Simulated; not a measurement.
# The cost of calculations on Au5H9

Au5H9 has 14 atoms, and is taken here with a charge of +1 and with spin multiplicity 2. A run at the RPA@PBE/def2-TZVP level (254 basis functions) finished in 33 s, on 4 threads of an Arm Neoverse V2, building on an earlier run.

Neighbour distances: Au–Au 2.65 to 2.72 Å, Au–H 1.59 to 1.94 Å. Single points, run with an electronic-structure code. Settings: def2-TZVP (254 functions); unrestricted; no search from other starts; core potential; started from an earlier run. Each run used 4 threads of an Arm Neoverse V2.

| Method | Energy (hartree) | Correlation energy (hartree) | Wall time | Notes |
| --- | --- | --- | --- | --- |
| PBE-D4 | −684.06633 | – | 9.5 s | also forces |
| B97M-V | −683.77469 | – | 43 s |  |
| r²SCAN-D4 | −684.16302 | – | 18 s |  |
| BHLYP-D4 | −683.11856 | – | 17 s |  |
| PBE0-D4 | −683.82026 | – | 27 s |  |
| PBE-QIDH | −682.85594 | – | 32 s | no frozen orbitals |
| MP2 | −681.21078 | −2.36315 | 24 s | no frozen orbitals |
| RPA@PBE | −681.79208 | −3.07815 | 33 s | no frozen orbitals |

No ratio to PBE-D4 is drawn for the higher levels, since the runs differ in settings.

The RPA@PBE run was launched with `dft run in.yaml --threads 4 --pin off --events-out ev --progress --plain --max-ram 4787MiB`.

Times are wall-clock times, each measured once on a host shared with other jobs, which makes it rough. The program was a development build of December 2026, and later builds may differ in speed. Results belong to these settings; their convergence is not shown here.
